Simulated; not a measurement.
What HF and r²SCAN cost for C5H4BClO

C5H4BClO (SMILES O=CC1=CC=C(Cl)B1) has 12 atoms, and is taken here as neutral and with spin multiplicity 1. A run at the r²SCAN-D4/def2-SVP level (136 basis functions) finished in 8.2 s, on 2 threads of an Intel Xeon at 2.5 GHz (Skylake/Cascade Lake).

Neighbour distances include: C–Cl 1.71 Å, C–O 1.21 Å, C–C 1.35 to 1.46 Å, B–C 1.57 to 1.59 Å. Single points, computed with an electronic-structure code. Each one ran with 2 threads of an Intel Xeon at 2.5 GHz (Skylake/Cascade Lake).

Method     Basis                     Energy (hartree)  HOMO–LUMO gap (eV)  Wall time  Notes
r²SCAN-D4  def2-SVP (136 functions)  −752.58277        1.23                8.2 s      no search from other starts
HF         STO-3G (48 functions)     −742.04647        –                   2.5 s

No ratio is drawn from the two times, since the runs differ in settings.

The r²SCAN-D4/def2-SVP run was launched with:
    dft run input.yaml --threads 2 --pin off --max-ram 5220MiB --events-out events.jsonl --progress --plain --runs-dir runs

Times are wall-clock times, each measured once on a host shared with other jobs, which makes it rough. The program was a development build of December 2026, and later builds may differ in speed. Unless noted, its times include a search for a lower state from other starts. Results belong to these settings; their convergence is not shown here.
